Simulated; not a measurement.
# What PBE and PBE0 cost for AlSiH5SeO2

AlSiH5SeO2 (SMILES O[Si](O)([AlH2])[SeH]) has 10 atoms, and is taken here as neutral and with spin multiplicity 1. A geometry optimisation at the PBE0-D4/def2-TZVP level (214 basis functions) took 6.8 min, on 4 threads of an Arm Neoverse V2.

Neighbour distances at the start include: Si–Se 2.33 Å, Al–Si 2.47 Å, Si–O 1.68 Å, Se–H 1.49 Å. Geometry optimisation, run with an electronic-structure code. Settings: def2-TZVP (214 functions). PBE0-D4 took 6.8 min on 4 threads of an Arm Neoverse V2. Result: energy −3086.46270 hartree, dipole 2.65 D.

Neighbour distances at the start include: Si–Se 2.30 Å, Al–Si 2.31 Å, Si–O 1.67 to 1.68 Å, Se–H 1.54 Å. Geometry optimisation, computed with an electronic-structure code. Settings: def2-SVP (121 functions). PBE-D4 took 13 s on 4 threads of an Arm Neoverse V2. Result: energy −3085.63891 hartree, dipole 0.89 D.

The PBE0-D4/def2-TZVP run was launched with `dft run in.yaml --threads 4 --pin off --events-out ev --progress --plain --max-ram 10444MiB`.

Each time is the wall time of a single run on a host shared with other jobs, which makes it rough. The program was a development build of December 2026, and later builds may differ in speed. Unless noted, its times include a search for a lower state from other starts. Results belong to these settings; their convergence is not shown here.
